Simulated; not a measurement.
# The cost of calculations on InBBi2

The system is a crystal of composition InBBi2. A run at the HSE06 level (4 atoms, 4×4×4 k mesh) took 70 s, on 4 threads of an Arm Neoverse N1.

Cell: 4 atoms, space group R3m, edges of 7.816 Å, angles of 31.7°, 29.27 Å³ per atom. Single points, computed with an electronic-structure code. Settings: no spin polarisation.

| Method | Basis | k mesh | Gap (eV) | Pressure (GPa) | Largest force (eV/Å) | Wall time | Hardware | Notes |
| --- | --- | --- | --- | --- | --- | --- | --- | --- |
| PBE | PAW, 420 eV | 6×6×6 | none | 1.3 | 0.283 | 7.2 s | 4 threads, Arm Neoverse N1 | also forces, stress and fields on a grid |
| r²SCAN | PAW, 500 eV | 6×6×6 | none | – | – | 25 s | 4 threads, Arm Neoverse V2 | also bands on a path and Wannier functions |
| HSE06 | PAW, 420 eV | 4×4×4 | none | −0.5 | 0.234 | 70 s | 4 threads, Arm Neoverse N1 | also forces and stress |

No ratio to PBE is drawn for r²SCAN or HSE06, since the runs differ in hardware or settings.

The HSE06 run was launched with `dft run input.yaml --threads 4 --pin off --max-ram 3686MiB --backend cpu --events-out ev --progress --plain --runs-dir out`.

Times are wall-clock times, each measured once on a shared host, where other jobs can slow it. The times of the program are those of a development build of December 2026. The results hold for the settings shown, and need not be converged.
